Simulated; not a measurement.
# Timings for C4H4BF: HF and r²SCAN

C4H4BF (SMILES FC1=CC=CB1) has 10 atoms, and is taken here as neutral and with spin multiplicity 1. A run at the r²SCAN-D4/def2-SVP level (104 basis functions) needed 3.6 s, on 2 threads of an AMD EPYC (Zen 3).

Neighbour distances include: C–F 1.35 Å, C–C 1.34 to 1.48 Å, B–C 1.56 to 1.58 Å, C–H 1.08 Å. Single points, computed with an electronic-structure code. Each run used 2 threads of an AMD EPYC (Zen 3).

| Method | Basis | Energy (hartree) | HOMO–LUMO gap (eV) | Wall time | Notes |
| --- | --- | --- | --- | --- | --- |
| r²SCAN-D4 | def2-SVP (104 functions) | −279.07988 | 1.63 | 3.6 s | no search from other starts |
| HF | STO-3G (34 functions) | −274.27677 | – | 0.73 s |  |

No ratio is drawn from the two times, since the runs differ in settings.

The r²SCAN-D4/def2-SVP run was launched with `dft run input.yaml --threads 2 --pin off --max-ram 5220MiB --events-out events.jsonl --progress --plain --runs-dir runs`.

Times are wall-clock times, each measured once on a shared host, where other jobs can slow it. The times of the program are those of a development build of December 2026. Unless noted, its times include a search for a lower state from other starts. The results hold for the settings shown, and need not be converged.
